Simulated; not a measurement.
What PBE and CCSD(T) cost for CH8AlNOSi

CH8AlNOSi (SMILES [OH][AlH][CH2]N[SiH3]) has 13 atoms, and is taken here as neutral and with spin multiplicity 1. A run at the CCSD(T)/def2-TZVPP level (289 basis functions) finished in 4.9 min, on 4 threads of an Arm Neoverse V1. Every run below took under ten minutes.

Neighbour distances include: Al–O 1.70 Å, Si–N 1.70 Å, Al–C 1.99 Å, C–N 1.47 Å. Single points, run with an electronic-structure code. Each one ran with 4 threads of an Arm Neoverse V1.

Method     Basis                       Energy (hartree)  Correlation energy (hartree)  HOMO–LUMO gap (eV)  Dipole (D)  Wall time  Notes
PBE-D4     def2-TZVPP (289 functions)  −704.47278        –                             4.19                3.13        3.7 s      also forces
r²SCAN-D4  def2-TZVPP (289 functions)  −704.81869        –                             4.78                3.20        8.0 s      also forces
B3LYP-D4   def2-TZVPP (289 functions)  −705.03367        –                             5.95                3.18        7.5 s      also forces
PBE0-D4    def2-TZVPP (289 functions)  −704.53734        –                             6.34                –           4.6 s
ωB97X-V    def2-TZVPP (289 functions)  −704.82577        –                             10.75               –           12 s
B2PLYP     def2-TZVPP (289 functions)  −704.59523        –                             –                   –           8.0 s      13 frozen orbitals
MP2        def2-QZVPP (551 functions)  −703.76569        −0.90119                      –                   –           38 s       13 frozen orbitals
CCSD(T)    def2-TZVPP (289 functions)  −703.75901        −0.91980                      –                   –           4.9 min    13 frozen orbitals

On like hardware and at like settings, r²SCAN-D4/def2-TZVPP took about 2.2 times as long as PBE-D4/def2-TZVPP, and B3LYP-D4/def2-TZVPP about 2.0 times. No ratio to PBE-D4/def2-TZVPP is drawn for the other higher levels, since the runs differ in settings.

The CCSD(T)/def2-TZVPP run was launched with:
    dft run in.yaml --threads 4 --pin off --events-out ev --progress --plain --max-ram 10444MiB

Times are wall-clock times, each measured once on a shared host, where other jobs can slow it. The program was a development build of December 2026, and later builds may differ in speed. Unless noted, its times include a search for a lower state from other starts. Results belong to these settings; their convergence is not shown here.
